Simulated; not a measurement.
# The cost of calculations on C3H8AlLi

C3H8AlLi (SMILES [LiH-][Al+][CH2]CC) has 13 atoms, and is taken here as neutral and with spin multiplicity 1. A run at the r²SCAN-D4/def2-SVP level (109 basis functions) needed 2.5 s, on 2 threads of an Arm Neoverse V2. Every run below took under ten seconds.

Neighbour distances include: Al–C 2.02 Å, Li–Al 2.60 Å, C–C 1.52 to 1.55 Å, C–H 1.09 to 1.11 Å. Single points, computed with an electronic-structure code. Each run used 2 threads of an Arm Neoverse V2.
- r²SCAN-D4 (def2-SVP, 109 functions; no search from other starts): 2.5 s; energy −368.70959 hartree
- HF (STO-3G, 37 functions): 0.14 s; energy −363.21982 hartree

No ratio is drawn from the two times, since the runs differ in settings.

The r²SCAN-D4/def2-SVP run was launched with `dft run input.yaml --threads 2 --pin off --max-ram 4350MiB --events-out events.jsonl --progress --plain --runs-dir runs`.

Each time is the wall time of a single run on a host shared with other jobs, which makes it rough. The program was a development build of December 2026, and later builds may differ in speed. Unless noted, its times include a search for a lower state from other starts. Results belong to these settings; their convergence is not shown here.
